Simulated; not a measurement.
# C2H7O: results and run times by method

C2H7O (SMILES C=C.[OH3+]) has 10 atoms, and is taken here with a charge of +1 and with spin multiplicity 1. A run at the CCSD(T)/def2-TZVPPD level (233 basis functions) finished in 58 s, on 4 threads of an Arm Neoverse V1.

Neighbour distances: C–C 1.34 Å, O–H 0.97 to 1.09 Å, C–H 1.09 Å. No bond of normal length joins H3O and C2H4, which come within 1.80 Å. Single points, run with an electronic-structure code. Each one ran with 4 threads of an Arm Neoverse V1.

| Method | Basis | Energy (hartree) | Correlation energy (hartree) | HOMO–LUMO gap (eV) | Wall time | Notes |
| --- | --- | --- | --- | --- | --- | --- |
| PBE-D4 | def2-TZVPPD (233 functions) | −155.19917 | – | – | 1.5 s |  |
| revPBE-D4 | def2-TZVPPD (233 functions) | −155.35923 | – | – | 1.5 s |  |
| B97M-V | def2-TZVPPD (233 functions) | −155.36436 | – | – | 6.5 s |  |
| r²SCAN-D4 | def2-TZVPPD (233 functions) | −155.30111 | – | – | 2.9 s |  |
| HF | STO-3G (22 functions) | −152.43446 | – | – | 0.10 s |  |
| HSE06-D4 | def2-TZVPPD (233 functions) | −155.20287 | – | – | 2.1 s |  |
| PBE0-D4 | def2-TZVPPD (233 functions) | −155.21155 | – | 8.29 | 2.0 s |  |
| ωB97M-V | def2-TZVPPD (233 functions) | −155.30962 | – | – | 6.0 s |  |
| B2PLYP | def2-TZVPPD (233 functions) | −155.26315 | – | – | 4.0 s | 3 frozen orbitals |
| MP2 | def2-QZVPPD (423 functions) | −155.08148 | −0.64159 | – | 16 s | 3 frozen orbitals |
| CCSD(T) | def2-TZVPPD (233 functions) | −155.08821 | −0.65522 | – | 58 s | 3 frozen orbitals |

At the same numerical settings on the same kind of machine, ωB97M-V/def2-TZVPPD took about 4.1 times as long as PBE-D4/def2-TZVPPD, B2PLYP/def2-TZVPPD about 2.7 times and CCSD(T)/def2-TZVPPD about 40 times. No ratio to PBE-D4/def2-TZVPPD is drawn for MP2/def2-QZVPPD, since the runs differ in settings.

The CCSD(T)/def2-TZVPPD run was launched with `dft run in.yaml --threads 4 --pin off --events-out ev --progress --plain --max-ram 9574MiB`.

Each time is the wall time of a single run on a host shared with other jobs, which makes it rough. The times of the program are those of a development build of December 2026. Unless noted, its times include a search for a lower state from other starts. The results hold for the settings shown, and need not be converged.
